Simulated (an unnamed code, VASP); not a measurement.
# Timings for SrAg5: PBE, HSE06 and more

The system is a crystal of composition SrAg5.

Starting cell: 6 atoms, space group P6/mmm, edges of 5.720, 5.720 and 4.655 Å, angles of 90°, 90° and 120°, 21.98 Å³ per atom. Relaxations of cell and atoms, computed with the unnamed code. Settings: a 7×7×7 k mesh; no spin polarisation. Each run used 2 threads of an Arm Neoverse N1.

| Method | Basis | Relaxed volume (Å³/atom) | Gap (eV) | Wall time |
| --- | --- | --- | --- | --- |
| LDA | PAW, 420 eV | 19.97 | none | 80 s |
| PBE | PAW, 420 eV | 22.31 | none | 75 s |
| r²SCAN | PAW, 500 eV | 21.62 | none | 2.4 min |

No ratio to PBE is drawn for r²SCAN, since the runs differ in settings.

Another cell: 6 atoms, space group P6/mmm, edges of 5.747, 5.747 and 4.433 Å, angles of 90°, 90° and 120°, 21.14 Å³ per atom. Single point with forces and stress, run with VASP 6.6.1. Settings: plane waves to 400 eV with PAW (Ag, Sr_sv); a 2×2×3 k mesh; no spin polarisation. HSE06 result: no gap, pressure 5.1 GPa.

HSE06 includes a first step with PBE.

Each step of the HSE06 run was launched with `mpirun -np 1 vasp_std > vasp.out`.

Each time is the wall time of a single run on a host shared with other jobs, which makes it rough. The unnamed code was a development build of December 2026, and later builds may differ in speed. The 2×2×3 mesh is coarse, and a denser one would cost more. The results hold for the settings shown, and need not be converged.
